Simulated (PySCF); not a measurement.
# What revPBE and B3LYP cost for C5H4N2S

C5H4N2S (SMILES CC1SC1(C#N)C#N) has 12 atoms, and is taken here as neutral and with spin multiplicity 1. An NMR calculation at the B3LYP/pcSseg-1 level (163 basis functions) needed 32 s in PySCF, on 1 thread of an Arm Neoverse V1. Every run below took under a minute.

Neighbour distances: C–S 1.81 to 1.84 Å, C–N 1.14 Å, C–C 1.43 to 1.51 Å, C–H 1.09 Å. NMR calculations with field gradients, computed with PySCF 2.14.0 (with in-house routines). Settings: density fitting. Each one ran with 1 thread of an Arm Neoverse V1.
- revPBE (6-311+G(2d,p), 248 functions; also a triplet excitation): 58 s; mean C shielding 120.4 ppm, mean H shielding 29.65 ppm, HOMO–LUMO gap 3.56 eV
- B3LYP (pcSseg-1, 163 functions; continuum solvent, methanol): 32 s; mean C shielding 113.8 ppm, mean H shielding 29.24 ppm, HOMO–LUMO gap 5.28 eV
- PBE0 (pcSseg-1, 163 functions): 18 s; mean C shielding 120.7 ppm, mean H shielding 29.40 ppm, HOMO–LUMO gap 5.79 eV

No ratio to revPBE/6-311+G(2d,p) is drawn for B3LYP/pcSseg-1 or PBE0/pcSseg-1, since the runs differ in settings.

Each time is the wall time of a single run on a host shared with other jobs, which makes it rough. The results hold for the settings shown, and need not be converged.
